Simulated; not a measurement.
# C5H8O3: results and run times by method

C5H8O3 (SMILES COC1CC1C(=O)O) has 16 atoms, and is taken here as neutral and with spin multiplicity 1. A run at the r²SCAN-D4/def2-SVP level (152 basis functions) finished in 2.2 s, on 4 threads of an Arm Neoverse V1.

Neighbour distances: C–O 1.20 to 1.41 Å, C–C 1.48 to 1.51 Å, O–H 0.97 Å, C–H 1.08 to 1.10 Å. Single points, computed with an electronic-structure code. Each run used 4 threads of an Arm Neoverse V1.
- r²SCAN-D4 (def2-SVP, 152 functions; no search from other starts): 2.2 s; energy −420.45465 hartree
- HF (STO-3G, 48 functions): 0.22 s; energy −413.16177 hartree

No cost ratio is given, since the runs differ in settings.

The r²SCAN-D4/def2-SVP run was launched with `dft run input.yaml --threads 4 --pin off --max-ram 7830MiB --events-out events.jsonl --progress --plain --runs-dir runs`.

Each time is the wall time of a single run on a shared host, where other jobs can slow it. The times of the program are those of a development build of December 2026. Unless noted, its times include a search for a lower state from other starts. Results belong to these settings; their convergence is not shown here.
